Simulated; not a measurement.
# Si3H2OF: results and run times by method

Si3H2OF (SMILES F[Si]O[SiH]=[SiH]) has 7 atoms, and is taken here as neutral and with spin multiplicity 2. A run at the r²SCAN-D4/def2-SVP level (92 basis functions) needed 1.6 s, on 2 threads of an Intel Xeon 6975P-C (Granite Rapids). Every run below took under ten seconds.

Neighbour distances: Si–Si 2.20 Å, Si–F 1.65 Å, Si–O 1.60 to 1.66 Å, Si–H 1.49 to 1.52 Å. Single points, run with an electronic-structure code. Settings: unrestricted. Each run used 2 threads of an Intel Xeon 6975P-C (Granite Rapids).

| Method | Basis | Energy (hartree) | Wall time | Notes |
| --- | --- | --- | --- | --- |
| r²SCAN-D4 | def2-SVP (92 functions) | −1044.18672 | 1.6 s | no search from other starts |
| HF | STO-3G (39 functions) | −1029.76557 | 0.44 s |  |

No ratio is drawn from the two times, since the runs differ in settings.

The r²SCAN-D4/def2-SVP run was launched with `dft run input.yaml --threads 2 --pin off --max-ram 4350MiB --events-out events.jsonl --progress --plain --runs-dir runs`.

Times are wall-clock times, each measured once on a shared host, where other jobs can slow it. The times of the program are those of a development build of December 2026. Unless noted, its times include a search for a lower state from other starts. Results belong to these settings; their convergence is not shown here.
